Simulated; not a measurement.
# Timings for CH6AlMgN: HF and r²SCAN

CH6AlMgN (SMILES C[NH][AlH][MgH]) has 10 atoms, and is taken here as neutral and with spin multiplicity 1. A run at the r²SCAN-D4/def2-SVP level (94 basis functions) took 2.0 s, on 2 threads of an Arm Neoverse V1. Every run below took under ten seconds.

Neighbour distances include: Mg–Al 2.53 Å, Al–N 1.80 Å, C–N 1.46 Å, Al–H 1.59 Å. Single points, computed with an electronic-structure code. Each run used 2 threads of an Arm Neoverse V1.

| Method | Basis | Energy (hartree) | Wall time | Notes |
| --- | --- | --- | --- | --- |
| r²SCAN-D4 | def2-SVP (94 functions) | −538.62780 | 2.0 s | no search from other starts |
| HF | STO-3G (34 functions) | −530.72386 | 0.14 s |  |

No ratio is drawn from the two times, since the runs differ in settings.

The r²SCAN-D4/def2-SVP run was launched with `dft run input.yaml --threads 2 --pin off --max-ram 4350MiB --events-out events.jsonl --progress --plain --runs-dir runs`.

Times are wall-clock times, each measured once on a shared host, where other jobs can slow it. The times of the program are those of a development build of December 2026. Unless noted, its times include a search for a lower state from other starts. Results belong to these settings; their convergence is not shown here.
